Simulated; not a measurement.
# The cost of calculations on MoH2O3ClF

MoH2O3ClF has 8 atoms, and is taken here as neutral and with spin multiplicity 1. A run at the r²SCAN-D4/def2-SVP level (115 basis functions) needed 3.9 s, on 2 threads of an Arm Neoverse V1. Every run below took under ten seconds.

Neighbour distances: Mo–Cl 2.16 Å, Mo–O 1.64 to 1.73 Å, F–H 0.98 Å, O–H 0.96 Å. No bond of normal length joins MoHO3Cl and HF, which come within 1.53 Å. Single points, run with an electronic-structure code. Hardware for each run: 2 threads of an Arm Neoverse V1.

| Method | Basis | Energy (hartree) | HOMO–LUMO gap (eV) | Wall time | Notes |
| --- | --- | --- | --- | --- | --- |
| r²SCAN-D4 | def2-SVP (115 functions) | −854.75302 | 5.06 | 3.9 s | no search from other starts; core potential |
| HF | STO-3G (58 functions) | −4711.41213 | – | 1.2 s |  |

No ratio is drawn from the two times, since the runs differ in settings.

The r²SCAN-D4/def2-SVP run was launched with `dft run input.yaml --threads 2 --pin off --max-ram 5220MiB --events-out events.jsonl --progress --plain --runs-dir runs`.

Times are wall-clock times, each measured once on a host shared with other jobs, which makes it rough. The times of the program are those of a development build of December 2026. Unless noted, its times include a search for a lower state from other starts. The results hold for the settings shown, and need not be converged.
